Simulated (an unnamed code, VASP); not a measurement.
# Timings for Hf7TaO16: PBE, HSE06 and more

The system is a supercell of composition Hf7TaO16 with a charge of −1 per cell. A run at the HSE06 level (24 atoms, 1×1×1 shifted k mesh) finished in 18 s in the unnamed code, on 8 threads of an Intel Xeon Platinum 8488C (Sapphire Rapids), building on an earlier run.

Cell: 24 atoms, edges of 7.192, 7.352 and 7.330 Å, angles of 58.7°, 60.8° and 60.5°, 11.41 Å³ per atom. Single points with forces, computed with the unnamed code. Settings: a 1×1×1 shifted k mesh; no spin polarisation. Each run used 8 threads of an Intel Xeon Platinum 8488C (Sapphire Rapids).
- PBE (plane waves to 550 eV with PAW (an earlier set)): 2.4 s; gap 0.84 eV, largest force 0.022 eV/Å
- r²SCAN (plane waves to 500 eV with PAW (an earlier set)): 3.1 s; gap 1.05 eV, largest force 0.252 eV/Å
- HSE06 (plane waves to 420 eV with PAW (an earlier set); started from an earlier run; also populations and analysis of states): 18 s; gap 1.87 eV, largest force 0.345 eV/Å

No ratio to PBE is drawn for r²SCAN or HSE06, since the runs differ in settings. At one k point in this cell, the results of HSE06 may be off.

The cell is the same as above. Single points with forces and stress, run with VASP 6.6.1. Settings: no spin polarisation.
- PBE (plane waves to 520 eV with PAW (Hf_pv, O, Ta_pv); 1×1×1 mesh): largest force 0.942 eV/Å
- r²SCAN (plane waves to 580 eV with PAW (Hf_pv, O, Ta_pv); 1×1×1 shifted mesh; symmetry off): largest force 0.377 eV/Å
- HSE06 (plane waves to 520 eV with PAW (Hf_pv, O, Ta_pv); 1×1×1 shifted mesh; PRECFOCK = Fast; symmetry off): largest force 0.414 eV/Å

The HSE06 (unnamed code) run was launched with `dft run input.yaml --threads 8 --pin off --max-ram 18841MiB --backend cpu --events-out ev --progress --plain --runs-dir out`.

Times are wall-clock times, each measured once on a host shared with other jobs, which makes it rough. The unnamed code was a development build of December 2026, and later builds may differ in speed. Gaps lie between the cell's highest filled and lowest empty level on the k mesh. The 1×1×1 mesh is coarse, and a denser one would cost more. Results belong to these settings; their convergence is not shown here.
